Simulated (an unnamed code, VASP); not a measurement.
# The cost of calculations on LiS

The system is a crystal of composition LiS. A run at the HSE06 level (4 atoms, 4×4×2 k mesh) took 6.2 min in VASP, with 1 MPI rank on an Intel Xeon Platinum 8488C (Sapphire Rapids).

Cell: 4 atoms, space group P6_3/mmc, edges of 3.480, 3.480 and 5.807 Å, angles of 90°, 90° and 120°, 15.22 Å³ per atom. Single point with forces and stress, run with VASP 6.6.1. Settings: plane waves to 650 eV with PAW (Li_sv, S); a 4×4×2 k mesh; no spin polarisation. HSE06 took 6.2 min with 1 MPI rank on an Intel Xeon Platinum 8488C (Sapphire Rapids). Result: no gap, pressure −0.8 GPa.

The time of HSE06 includes a first step with PBE, which took 11 s.

Cell: 4 atoms, space group P6_3/mmc, edges of 3.480, 3.480 and 5.807 Å, angles of 90°, 90° and 120°, 15.22 Å³ per atom. Single point with forces and stress, run with the unnamed code. Settings: plane waves to 420 eV with PAW; a 6×6×3 k mesh; no spin polarisation; PBE. Result: no gap, pressure 1.7 GPa.

Each step of the HSE06 run was launched with `mpirun -np 1 vasp_std > vasp.out`.

Each time is the wall time of a single run on a host shared with other jobs, which makes it rough. The 4×4×2 mesh is coarse, and a denser one would cost more. The results hold for the settings shown, and need not be converged.
